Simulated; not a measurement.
# The cost of calculations on Al11

Al11 has 11 atoms, and is taken here as neutral and with spin multiplicity 2. A run at the MP2/def2-SVP level (198 basis functions) took 21 s, on 6 threads of an Intel Xeon at 2.7 GHz, building on an earlier run. Every run below took under five minutes.

Neighbour distances: Al–Al 2.49 to 2.97 Å. Single points, computed with an electronic-structure code. Settings: unrestricted; no search from other starts; started from an earlier run. Hardware for each run: 6 threads of an Intel Xeon at 2.7 GHz.
- PBE-D4 (def2-TZVP, 407 functions; also forces): 20 s; energy −2665.50804 hartree, dipole 0.85 D
- r²SCAN-D4 (def2-TZVP, 407 functions): 1.8 min; energy −2666.64143 hartree
- HF (def2-TZVP, 407 functions): 96 s; energy −2661.06476 hartree
- PBE0-D4 (def2-TZVP, 407 functions): 69 s; energy −2665.70896 hartree
- MP2 (def2-SVP, 198 functions; 55 frozen orbitals): 21 s; energy −2660.90959 hartree, correlation energy −0.77054 hartree

No ratio to PBE-D4/def2-TZVP is drawn for r²SCAN-D4/def2-TZVP, PBE0-D4/def2-TZVP or MP2/def2-SVP, since the runs differ in settings. ⟨S²⟩ of the unrestricted determinant reaches 2.30, against 0.75 for a pure spin state.

The MP2/def2-SVP run was launched with `dft run in.yaml --threads 6 --pin off --events-out ev --progress --plain --max-ram 7833MiB`.

Each time is the wall time of a single run on a host shared with other jobs, which makes it rough. The times of the program are those of a development build of December 2026. The results hold for the settings shown, and need not be converged.
